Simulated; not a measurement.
The cost of calculations on CuNH3Br

CuNH3Br has 6 atoms, and is taken here with a charge of −1 and with spin multiplicity 2. A run at the PBE0-D4/def2-TZVPD level (169 basis functions) needed 6.0 s, on 4 threads of an Arm Neoverse V1, building on an earlier run. Every run below took under ten seconds.

Neighbour distances: Cu–Br 2.21 Å, Cu–N 1.95 Å, N–H 1.02 Å. Single points, computed with an electronic-structure code. Settings: def2-TZVPD (169 functions); unrestricted; no search from other starts; started from an earlier run. Each one ran with 4 threads of an Arm Neoverse V1.

Method     Energy (hartree)  Wall time
PBE-D4     −4270.67414       3.2 s
r²SCAN-D4  −4271.30842       8.0 s
PBE0-D4    −4270.75917       6.0 s

No ratio to PBE-D4 is drawn for r²SCAN-D4 or PBE0-D4, because of a start from an earlier run. The highest filled level lies above zero in at least one run, where the extra charge is then held only by the finite basis.

The PBE0-D4 run was launched with:
    dft run in.yaml --threads 4 --pin off --events-out ev --progress --plain --max-ram 3916MiB

Times are wall-clock times, each measured once on a host shared with other jobs, which makes it rough. The times of the program are those of a development build of December 2026. The results hold for the settings shown, and need not be converged.
